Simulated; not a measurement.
What PBE and PBE0 cost for Ga2O2

Ga2O2 has 4 atoms, and is taken here with a charge of +1 and with spin multiplicity 2. A run at the PBE0-D4/def2-TZVP level (158 basis functions) finished in 16 s, on 4 threads of an Arm Neoverse V2, building on an earlier run.

Neighbour distances: Ga–O 1.67 to 1.84 Å. Single points, run with an electronic-structure code. Settings: def2-TZVP (158 functions); unrestricted; no search from other starts; started from an earlier run. Each run used 4 threads of an Arm Neoverse V2.

Method     Energy (hartree)  Wall time
PBE-D4     −3999.21106       18 s
r²SCAN-D4  −3999.83708       20 s
PBE0-D4    −3999.26424       16 s

No ratio to PBE-D4 is drawn for r²SCAN-D4 or PBE0-D4, because of a start from an earlier run.

The PBE0-D4 run was launched with:
    dft run in.yaml --threads 4 --pin off --events-out ev --progress --plain --max-ram 3916MiB

Each time is the wall time of a single run on a shared host, where other jobs can slow it. The times of the program are those of a development build of December 2026. The results hold for the settings shown, and need not be converged.
